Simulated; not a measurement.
# The cost of calculations on SiHBr2Cl

SiHBr2Cl (SMILES Cl[SiH](Br)Br) has 5 atoms, and is taken here as neutral and with spin multiplicity 3, which need not be its ground state. A run at the PBE-QIDH/def2-TZVP level (176 basis functions) took 33 s, on 4 threads of an Arm Neoverse V1.

Neighbour distances: Si–Br 2.20 Å, Si–Cl 2.03 Å, Si–H 1.47 Å. Single point, run with an electronic-structure code. Settings: def2-mTZVPP (131 functions); unrestricted; density fitting. BLYP-D3(BJ)-ATM took 9.5 s on 4 threads of an Arm Neoverse V1. Result: energy −5898.60621 hartree.

Another geometry was used too. Neighbour distances: Si–Br 1.89 to 2.21 Å, Si–Cl 2.26 Å, Si–H 1.40 Å. The geometry need not be a minimum. Single point, computed with an electronic-structure code. Settings: def2-TZVP (176 functions); unrestricted. PBE-QIDH (28 frozen orbitals) took 33 s on 4 threads of an Arm Neoverse V1. Result: energy −5896.80370 hartree.

The PBE-QIDH/def2-TZVP run was launched with `dft run in.yaml --threads 4 --pin off --events-out ev --progress --plain --max-ram 10444MiB`.

Each time is the wall time of a single run on a shared host, where other jobs can slow it. The program was a development build of December 2026, and later builds may differ in speed. Unless noted, its times include a search for a lower state from other starts. The results hold for the settings shown, and need not be converged.
